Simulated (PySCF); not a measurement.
# Timings for C7H12O: B97-D and PBE0

C7H12O (SMILES C=CC1CCCC1O) has 20 atoms, and is taken here as neutral and with spin multiplicity 1. An NMR calculation at the PBE0/pcSseg-1 level (196 basis functions) finished in 31 s in PySCF, on 1 thread of an Arm Neoverse V1.

Neighbour distances: C–O 1.40 Å, C–C 1.32 to 1.55 Å, O–H 0.96 Å, C–H 1.08 to 1.09 Å. NMR calculations with field gradients, computed with PySCF 2.14.0 (with in-house routines). Settings: pcSseg-1 (196 functions); density fitting. Each one ran with 1 thread of an Arm Neoverse V1.

| Method | Mean C shielding (ppm) | Mean H shielding (ppm) | HOMO–LUMO gap (eV) | Wall time |
| --- | --- | --- | --- | --- |
| B97-D | 110.1 | 28.97 | 5.42 | 47 s |
| PBE0 | 114.8 | 28.86 | 7.67 | 31 s |

No ratio is drawn from the two times, since the runs differ in settings.

Each time is the wall time of a single run on a shared host, where other jobs can slow it. The results hold for the settings shown, and need not be converged.
